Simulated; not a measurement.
BiTe4: results and run times by method

BiTe4 has 5 atoms, and is taken here with a charge of +1 and with spin multiplicity 1. A run at the CCSD(T)/def2-SVP level (130 basis functions) needed 69 s, on 4 threads of an Arm Neoverse V1, building on an earlier run.

Neighbour distances: Bi–Te 2.88 to 3.10 Å, Te–Te 2.70 to 3.10 Å. Single points, run with an electronic-structure code. Settings: no search from other starts; core potential; started from an earlier run. Hardware for each run: 4 threads of an Arm Neoverse V1.

Method        Basis                      Energy (hartree)  Correlation energy (hartree)  HOMO–LUMO gap (eV)  Wall time  Notes
LDA           def2-TZVP (250 functions)  −1284.86992       –                             1.20                2.5 s
PBE-D4        def2-TZVP (250 functions)  −1286.69259       –                             1.24                5.5 s      also forces
r²SCAN-D4     def2-TZVP (250 functions)  −1287.17641       –                             1.39                9.0 s
CAM-B3LYP-D4  def2-TZVP (250 functions)  −1286.58267       –                             4.41                11 s
PBE0-D4       def2-TZVP (250 functions)  −1286.71191       –                             2.57                11 s
PBE-QIDH      def2-TZVP (250 functions)  −1285.81337       –                             –                   17 s       20 frozen orbitals
MP2           def2-TZVP (250 functions)  −1283.73553       −2.29003                      –                   14 s       20 frozen orbitals
CCSD(T)       def2-SVP (130 functions)   −1282.03010       −0.64465                      –                   69 s       20 frozen orbitals

No ratio to PBE-D4/def2-TZVP is drawn for the higher levels, since the runs differ in settings.

The CCSD(T)/def2-SVP run was launched with:
    dft run in.yaml --threads 4 --pin off --events-out ev --progress --plain --max-ram 4787MiB

Times are wall-clock times, each measured once on a host shared with other jobs, which makes it rough. The program was a development build of December 2026, and later builds may differ in speed. Results belong to these settings; their convergence is not shown here.
